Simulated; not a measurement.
# What PBE and PBE0 cost for SnH4SCl2

SnH4SCl2 has 8 atoms, and is taken here as neutral and with spin multiplicity 1. A geometry optimisation at the PBE0/def2-SVP level (100 basis functions) took 1.9 min, on 2 threads of an Arm Neoverse V1. Every run below took under five minutes.

Neighbour distances at the start: Sn–Cl 2.34 to 2.35 Å, Sn–H 1.71 to 1.73 Å, S–H 1.35 to 1.38 Å. No bond of normal length joins SnH2Cl2 and H2S, which come within 1.87 Å. Geometry optimisation, run with an electronic-structure code. Settings: def2-SVP (100 functions); core potential. PBE0 took 1.9 min on 2 threads of an Arm Neoverse V1. Result: energy −1534.50442 hartree, dipole 2.17 D.

Neighbour distances at the start: Sn–Cl 2.36 to 2.40 Å, Sn–H 1.72 Å, S–H 1.36 to 1.38 Å. No bond of normal length joins SnH2Cl2 and H2S, which come within 2.57 Å. Geometry optimisation, run with an electronic-structure code. Settings: def2-SVP (100 functions); core potential. PBE-D4 took 8.9 s on 2 threads of an Arm Neoverse V1. Result: energy −1534.38534 hartree, dipole 2.72 D.

The PBE0 run was launched with `dft run input.yaml --threads 2 --pin off --max-ram 3072MiB --backend cpu --events-out ev --progress --plain --runs-dir out`.

Times are wall-clock times, each measured once on a host shared with other jobs, which makes it rough. The program was a development build of December 2026, and later builds may differ in speed. Unless noted, its times include a search for a lower state from other starts. Results belong to these settings; their convergence is not shown here.
